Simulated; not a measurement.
# The cost of calculations on GaAlGeH

GaAlGeH has 4 atoms, and is taken here as neutral and with spin multiplicity 4, which need not be its ground state. A run at the CCSDT(Q)/cc-pVDZ level (77 basis functions) finished in 60 s, on 1 thread of an Intel Xeon at 2.6 GHz. Every run below took under five minutes.

Neighbour distances: Ga–Ge 2.50 Å, Al–Ge 2.57 Å, Ga–Al 2.64 Å, Ga–H 1.58 Å. Single points, computed with an electronic-structure code. Settings: cc-pVDZ (77 functions); unrestricted. Each run used 1 thread of an Intel Xeon at 2.6 GHz.

| Method | Energy (hartree) | Correlation energy (hartree) | Wall time | Notes |
| --- | --- | --- | --- | --- |
| PBE | −4244.03202 | – | 7.0 s |  |
| revPBE | −4244.42463 | – | 7.0 s |  |
| r²SCAN | −4244.71710 | – | 9.5 s |  |
| HF | −4241.00941 | – | 6.0 s |  |
| B3LYP | −4244.88215 | – | 6.0 s |  |
| PBE0 | −4244.14444 | – | 6.5 s |  |
| ωB97M-V | −4244.53079 | – | 21 s |  |
| B2PLYP | −4243.80908 | – | 7.5 s | 33 frozen orbitals |
| MP2 | −4241.17369 | −0.16428 | 5.5 s | 33 frozen orbitals |
| RPA@PBE | −4241.30403 | −0.33830 | 14 s | 33 frozen orbitals |
| CCSD(T) | −4241.22015 | −0.21074 | 18 s | 33 frozen orbitals |
| CCSDT(Q) | −4241.22288 | −0.21347 | 60 s | 33 frozen orbitals |

No ratio to PBE is drawn for the higher levels, because of searches for a lower state. CCSDT(Q) lies 2.73 millihartree below CCSD(T).

The CCSDT(Q) run was launched with `dft run in.yaml --threads 1 --pin off --events-out ev --progress --plain --max-ram 2393MiB`.

Times are wall-clock times, each measured once on a shared host, where other jobs can slow it. The program was a development build of December 2026, and later builds may differ in speed. Unless noted, its times include a search for a lower state from other starts. The results hold for the settings shown, and need not be converged.
